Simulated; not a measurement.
# What PBE and CCSD(T) cost for Al2Sb2

Al2Sb2 has 4 atoms, and is taken here as neutral and with spin multiplicity 1. A run at the CCSD(T)/def2-TZVPP level (184 basis functions) finished in 65 s, on 4 threads of an Arm Neoverse V1, building on an earlier run. Every run below took under five minutes.

Neighbour distances: Al–Sb 2.60 Å, Al–Al 2.58 Å. Single points, run with an electronic-structure code. Settings: no search from other starts; core potential; started from an earlier run. Each one ran with 4 threads of an Arm Neoverse V1.
- LDA (def2-TZVP, 174 functions): 1.0 s; energy −962.62175 hartree
- PBE-D4 (def2-TZVP, 174 functions; also forces): 2.2 s; energy −965.15796 hartree
- r²SCAN-D4 (def2-TZVP, 174 functions): 4.3 s; energy −965.55124 hartree, HOMO–LUMO gap 0.00 eV
- BHLYP-D4 (def2-TZVP, 174 functions): 3.6 s; energy −965.27934 hartree, HOMO–LUMO gap 2.25 eV
- PBE0-D4 (def2-TZVP, 174 functions): 4.0 s; energy −965.20898 hartree, HOMO–LUMO gap 1.11 eV
- CCSD(T) (def2-TZVPP, 184 functions; 18 frozen orbitals): 65 s; energy −963.21422 hartree, correlation energy −0.83711 hartree

No ratio to PBE-D4/def2-TZVP is drawn for the higher levels, since the runs differ in settings.

The CCSD(T)/def2-TZVPP run was launched with `dft run in.yaml --threads 4 --pin off --events-out ev --progress --plain --max-ram 4787MiB`.

Times are wall-clock times, each measured once on a shared host, where other jobs can slow it. The times of the program are those of a development build of December 2026. Results belong to these settings; their convergence is not shown here.
